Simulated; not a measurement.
What MP2 and CCSD(T) cost for C5H8AlN

C5H8AlN has 15 atoms, and is taken here as neutral and with spin multiplicity 1. A run at the CCSD(T)/def2-SVP level (142 basis functions) took 88 s, on 2 threads of an AMD EPYC (Zen 3). Every run below took under five minutes.

Neighbour distances include: Al–C 2.01 to 2.15 Å, C–N 1.17 Å, C–C 1.41 to 1.44 Å, Al–H 1.58 Å. Single points, computed with an electronic-structure code. Hardware for each run: 2 threads of an AMD EPYC (Zen 3).

Method   Basis                       Energy (hartree)  Correlation energy (hartree)  Wall time  Notes
MP2      def2-TZVPP (340 functions)  −491.52887        −1.09626                      39 s       11 frozen orbitals
CCSD(T)  def2-SVP (142 functions)    −491.06266        −0.99465                      88 s       11 frozen orbitals

No ratio is drawn from the two times, since the runs differ in settings.

The CCSD(T)/def2-SVP run was launched with:
    dft run input.yaml --threads 2 --pin off --max-ram 5220MiB --events-out events.jsonl --progress --plain --runs-dir runs

Times are wall-clock times, each measured once on a shared host, where other jobs can slow it. The program was a development build of December 2026, and later builds may differ in speed. Unless noted, its times include a search for a lower state from other starts. Results belong to these settings; their convergence is not shown here.
